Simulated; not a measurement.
# GaSi4 at 3 levels of theory: results, times and hardware

GaSi4 has 5 atoms, and is taken here with a charge of −1 and with spin multiplicity 3, which need not be its ground state. A run at the PBE0-D4/def2-TZVPD level (226 basis functions) needed 20 s, on 4 threads of an Arm Neoverse V2. Every run below took under a minute.

Neighbour distances: Ga–Si 2.60 Å, Si–Si 2.30 to 2.41 Å. Single points, computed with an electronic-structure code. Settings: def2-TZVPD (226 functions); unrestricted; no search from other starts. Each one ran with 4 threads of an Arm Neoverse V2.
- PBE-D4 (started from an earlier run): 7.0 s; energy −3082.01862 hartree
- r²SCAN-D4 (started from an earlier run): 19 s; energy −3082.74902 hartree
- PBE0-D4: 20 s; energy −3082.13749 hartree

No ratio to PBE-D4 is drawn for r²SCAN-D4 or PBE0-D4, because of different settings or a start from an earlier run. The highest filled level lies above zero in at least one run, where the extra charge is then held only by the finite basis.

The PBE0-D4 run was launched with `dft run in.yaml --threads 4 --pin off --events-out ev --progress --plain --max-ram 4787MiB`.

Times are wall-clock times, each measured once on a host shared with other jobs, which makes it rough. The program was a development build of December 2026, and later builds may differ in speed. The results hold for the settings shown, and need not be converged.
